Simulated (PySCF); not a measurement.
# GaH2O2F: results and run times by method

The system is GaH2O2F in a periodic box. A run at the G₀W₀@PBE0 level (6 atoms, 1×1×1 k mesh) took 26 s in PySCF, on 2 threads of an Intel Xeon at 2.7 GHz, building on an earlier run. Every run below took under a minute.

Cell: 6 atoms, edges of 11.000, 13.000 and 13.000 Å, angles of 90°. Single points, computed with PySCF 2.14.0. Settings: Gaussian basis def2-svp (all-electron); a 1×1×1 k mesh; no spin polarisation; integrals read from an earlier run. Hardware for each run: 2 threads of an Intel Xeon at 2.7 GHz.
- RPA@PBE (12 frozen bands; time includes a second solve with a finite-size correction): 38 s; correlation energy −4.998 eV/atom
- G₀W₀@PBE0 (12 frozen bands): 26 s; gap 12.58 eV

No ratio is drawn from the two times, because of a start from an earlier run. The 12.58 eV of G₀W₀@PBE0 is a quasiparticle gap; its starting point has 7.96 eV.

The G₀W₀@PBE0 run was launched with `OMP_NUM_THREADS=2 python -u run.py > log`.

Times are wall-clock times, each measured once on a host shared with other jobs, which makes it rough. Gaps lie between the cell's highest filled and lowest empty level on the k mesh. Results belong to these settings; their convergence is not shown here.
